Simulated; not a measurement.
# Timings for BaCdAsF: PBE, HSE06 and more

The system is a crystal of composition BaCdAsF. A run at the HSE06 level (8 atoms, 4×4×2 k mesh) took 2.2 min, on 4 threads of an Arm Neoverse V1.

Cell: 8 atoms, space group P4/nmm, edges of 4.425, 4.425 and 9.588 Å, angles of 90°, 23.46 Å³ per atom. Single points with forces, stress and bands on a path, computed with an electronic-structure code. Settings: no spin polarisation. Hardware for each run: 4 threads of an Arm Neoverse V1.
- PBE (plane waves to 420 eV with PAW; 6×6×4 mesh): 16 s; gap 0.98 eV, pressure 1.3 GPa, largest force 0.195 eV/Å
- r²SCAN (plane waves to 500 eV with PAW; 6×6×4 mesh): 18 s; gap 1.32 eV, pressure 0.0 GPa, largest force 0.000 eV/Å
- HSE06 (plane waves to 420 eV with PAW; 4×4×2 mesh; also fields on a grid): 2.2 min; gap 1.66 eV, pressure 0.2 GPa, largest force 0.019 eV/Å
- PBE0 (plane waves to 420 eV with PAW; 4×4×2 mesh): 2.3 min; gap 2.33 eV, pressure 0.1 GPa, largest force 0.017 eV/Å

No ratio to PBE is drawn for r²SCAN, HSE06 or PBE0, since the runs differ in settings.

Starting cell: 8 atoms, space group P4/nmm, edges of 4.483, 4.483 and 9.653 Å, angles of 90°, 24.25 Å³ per atom. Relaxations of cell and atoms, run with an electronic-structure code. Settings: a 6×6×4 k mesh; no spin polarisation.
- PBE (plane waves to 420 eV with PAW): 41 s on 4 threads of an Arm Neoverse V1; relaxed volume 23.98 Å³/atom, gap 0.98 eV
- r²SCAN (plane waves to 500 eV with PAW; also fields on a grid): 6.8 min on 1 thread of an Arm Neoverse V1; relaxed volume 23.46 Å³/atom, gap 1.31 eV

No cost ratio is given, since the runs differ in hardware and settings.

The HSE06 run was launched with `dft run input.yaml --threads 4 --pin off --max-ram 5529MiB --backend cpu --events-out ev --progress --plain --runs-dir out`.

Times are wall-clock times, each measured once on a host shared with other jobs, which makes it rough. The program was a development build of December 2026, and later builds may differ in speed. Gaps are read on the k mesh, which can miss the band edges. The results hold for the settings shown, and need not be converged.
